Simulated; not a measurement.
# How long does CCSD(T) take for C2H3NS?

C2H3NS has 7 atoms, and is taken here with a charge of +1 and with spin multiplicity 2. A run at the CCSD(T)/def2-TZVPP level (177 basis functions) needed 3.0 min, on 2 threads of an Arm Neoverse V1. Every run below took under five minutes.

Neighbour distances include: C–S 1.78 Å, C–N 1.25 to 1.52 Å, C–C 1.44 Å, S–H 1.34 Å. Single points, run with an electronic-structure code. Settings: unrestricted. Each one ran with 2 threads of an Arm Neoverse V1.

| Method | Basis | Energy (hartree) | Correlation energy (hartree) | Wall time | Notes |
| --- | --- | --- | --- | --- | --- |
| PBE-D4 | def2-TZVPP (177 functions) | −530.27115 | – | 4.5 s |  |
| r²SCAN-D4 | def2-TZVPP (177 functions) | −530.49131 | – | 10 s |  |
| B3LYP-D4 | def2-TZVPP (177 functions) | −530.61534 | – | 6.0 s |  |
| PBE0-D4 | def2-TZVPP (177 functions) | −530.29953 | – | 6.5 s |  |
| ωB97M-V | def2-TZVPP (177 functions) | −530.51641 | – | 21 s |  |
| B2PLYP | def2-TZVPP (177 functions) | −530.35144 | – | 12 s | 8 frozen orbitals |
| MP2 | def2-QZVPP (331 functions) | −529.83326 | −0.69406 | 69 s | 8 frozen orbitals |
| CCSD(T) | def2-TZVPP (177 functions) | −529.83781 | −0.71559 | 3.0 min | 8 frozen orbitals |

No ratio to PBE-D4/def2-TZVPP is drawn for the higher levels, because of different settings or searches for a lower state.

The CCSD(T)/def2-TZVPP run was launched with `dft run in.yaml --threads 2 --pin off --events-out ev --progress --plain --max-ram 4352MiB`.

Times are wall-clock times, each measured once on a shared host, where other jobs can slow it. The times of the program are those of a development build of December 2026. Unless noted, its times include a search for a lower state from other starts. The results hold for the settings shown, and need not be converged.
